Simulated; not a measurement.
# Hf3Si4AsO15: results and run times by method

The system is a supercell of composition Hf3Si4AsO15. A run at the HSE06 level (23 atoms, 1×1×1 shifted k mesh) took 23 s, on one NVIDIA H100 GPU and 2 threads of an AMD EPYC 7R13 (Zen 3), building on an earlier run. Every run below took under a minute.

Cell: 23 atoms, edges of 6.647, 6.647 and 6.015 Å, angles of 90°, 11.55 Å³ per atom. Single points with forces, computed with an electronic-structure code. Settings: a 1×1×1 shifted k mesh; spin-polarised; total moment held. Each run used one NVIDIA H100 GPU and 2 threads of an AMD EPYC 7R13 (Zen 3).

| Method | Basis | Gap (eV) | Largest force (eV/Å) | Net moment (μB) | Wall time | Notes |
| --- | --- | --- | --- | --- | --- | --- |
| PBE | PAW (an earlier set), 550 eV | 1.31 | 0.013 | 1.00 | 3.2 s |  |
| r²SCAN | PAW (an earlier set), 500 eV | 1.90 | 0.623 | 1.00 | 4.5 s |  |
| HSE06 | PAW (an earlier set), 420 eV | 2.59 | 0.742 | 1.00 | 23 s | started from an earlier run; also populations, field gradients and analysis of states |

No ratio to PBE is drawn for r²SCAN or HSE06, since the runs differ in settings.

Each time is the wall time of a single run on a host shared with other jobs, which makes it rough. Other jobs may have used the GPU too. The times of the program are those of a development build of December 2026. With spin, its times can include a search for a lower state. Gaps lie between the cell's highest filled and lowest empty level on the k mesh. The 1×1×1 mesh is coarse, and a denser one would cost more. Results belong to these settings; their convergence is not shown here.
